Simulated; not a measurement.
SiH3Te: results and run times by method

SiH3Te has 5 atoms, and is taken here with a charge of −1 and with spin multiplicity 1. A run at the CCSD(T)/def2-TZVPPD level (158 basis functions) needed 12 s, on 2 threads of an Arm Neoverse V2. Every run below took under a minute.

Neighbour distances: Si–Te 2.42 Å, Si–H 1.51 Å. Single points, computed with an electronic-structure code. Settings: def2-TZVPPD (158 functions); core potential. Hardware for each run: 2 threads of an Arm Neoverse V2.

Method     Energy (hartree)  Correlation energy (hartree)  HOMO–LUMO gap (eV)  Wall time  Notes
PBE-D4     −559.25420        –                             –                   1.4 s
r²SCAN-D4  −559.49261        –                             –                   2.6 s
B3LYP-D4   −559.53899        –                             –                   1.9 s
PBE0-D4    −559.30484        –                             4.11                1.9 s
ωB97M-V    −559.35442        –                             –                   6.5 s
CCSD(T)    −558.38465        −0.62069                      –                   12 s       9 frozen orbitals

On like hardware and at like settings, r²SCAN-D4 took about 1.9 times as long as PBE-D4, ωB97M-V about 4.8 times and CCSD(T) about 8.9 times.

The CCSD(T) run was launched with:
    dft run in.yaml --threads 2 --pin off --events-out ev --progress --plain --max-ram 4352MiB

Each time is the wall time of a single run on a host shared with other jobs, which makes it rough. The program was a development build of December 2026, and later builds may differ in speed. Unless noted, its times include a search for a lower state from other starts. The results hold for the settings shown, and need not be converged.
